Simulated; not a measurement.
# SiH3TeF: results and run times by method

SiH3TeF has 6 atoms, and is taken here as neutral and with spin multiplicity 1. A run at the CCSD(T)/def2-TZVPP level (165 basis functions) took 66 s, on 2 threads of an Arm Neoverse V1. Every run below took under five minutes.

Neighbour distances: Si–Te 2.55 Å, Te–H 1.66 Å, Si–H 1.52 Å, F–H 0.95 Å. No bond of normal length joins HF and SiH2Te, which come within 2.35 Å. Single points, run with an electronic-structure code. Settings: def2-TZVPP (165 functions); core potential. Hardware for each run: 2 threads of an Arm Neoverse V1.
- PBE-D4: 2.1 s; energy −658.94730 hartree
- r²SCAN-D4: 4.8 s; energy −659.22555 hartree
- B3LYP-D4: 2.8 s; energy −659.31470 hartree
- PBE0-D4: 2.9 s; energy −658.98784 hartree, HOMO–LUMO gap 4.86 eV
- ωB97M-V: 10 s; energy −659.11155 hartree
- CCSD(T) (10 frozen orbitals): 66 s; energy −658.01355 hartree, correlation energy −0.87526 hartree

On like hardware and at like settings, r²SCAN-D4 took about 2.3 times as long as PBE-D4, ωB97M-V about 4.9 times and CCSD(T) about 32 times.

The CCSD(T) run was launched with `dft run in.yaml --threads 2 --pin off --events-out ev --progress --plain --max-ram 4352MiB`.

Times are wall-clock times, each measured once on a shared host, where other jobs can slow it. The times of the program are those of a development build of December 2026. Unless noted, its times include a search for a lower state from other starts. Results belong to these settings; their convergence is not shown here.
